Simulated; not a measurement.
# Timings for Ti2Ni: PBE and r²SCAN

The system is a crystal of composition Ti2Ni. A run at the r²SCAN level (6 atoms, 8×8×8 k mesh) took 32 s, on 1 thread of an Intel Xeon at 2.7 GHz. Every run below took under five minutes.

Cell: 6 atoms, space group I4/mcm, edges of 4.929 Å, angles of 104.4°, 104.4° and 120.2°, 14.95 Å³ per atom. Single points with forces and stress, run with an electronic-structure code. Settings: an 8×8×8 k mesh; no spin polarisation. Hardware for each run: 1 thread of an Intel Xeon at 2.7 GHz.

| Method | Basis | Gap (eV) | Pressure (GPa) | Largest force (eV/Å) | Wall time | Notes |
| --- | --- | --- | --- | --- | --- | --- |
| PBE | PAW, 420 eV | none | 0.0 | 0.001 | 91 s | also bands on a path, DOS, Bader charges, populations and fields on a grid |
| r²SCAN | PAW, 500 eV | none | −2.7 | 0.083 | 32 s |  |

No ratio is drawn from the two times, since the runs differ in settings.

The r²SCAN run was launched with `dft run input.yaml --threads 1 --pin off --max-ram 2560MiB --backend cpu --events-out ev --progress --plain --runs-dir out`.

Times are wall-clock times, each measured once on a shared host, where other jobs can slow it. The times of the program are those of a development build of December 2026. The results hold for the settings shown, and need not be converged.
